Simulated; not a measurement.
# The cost of calculations on C5H4ClNS

C5H4ClNS (SMILES C=C(Cl)c1cncs1) has 12 atoms, and is taken here as neutral and with spin multiplicity 1. A run at the CCSD(T)/def2-SVP level (140 basis functions) needed 23 s, on 4 threads of an Arm Neoverse V1.

Neighbour distances include: C–Cl 1.75 Å, C–S 1.74 Å, C–N 1.30 to 1.36 Å, C–C 1.34 to 1.45 Å. Single points, run with an electronic-structure code. Hardware for each run: 4 threads of an Arm Neoverse V1.
- MP2 (def2-TZVPP, 326 functions; 16 frozen orbitals): 11 s; energy −1104.56970 hartree, correlation energy −1.35220 hartree
- CCSD(T) (def2-SVP, 140 functions; 16 frozen orbitals): 23 s; energy −1103.81850 hartree, correlation energy −1.17668 hartree

No cost ratio is given, since the runs differ in settings.

Another geometry was used too. Neighbour distances include: C–Cl 1.74 Å, C–S 1.73 to 1.74 Å, C–N 1.28 to 1.35 Å, C–C 1.33 to 1.44 Å. Single point, computed with an electronic-structure code. Settings: def2-SVP (140 functions); no search from other starts. r²SCAN-D4 took 2.0 s on 4 threads of an Arm Neoverse V1. Result: energy −1105.40743 hartree.

The CCSD(T)/def2-SVP run was launched with `dft run input.yaml --threads 4 --pin off --max-ram 7830MiB --events-out events.jsonl --progress --plain --runs-dir runs`.

Each time is the wall time of a single run on a host shared with other jobs, which makes it rough. The times of the program are those of a development build of December 2026. Unless noted, its times include a search for a lower state from other starts. The results hold for the settings shown, and need not be converged.
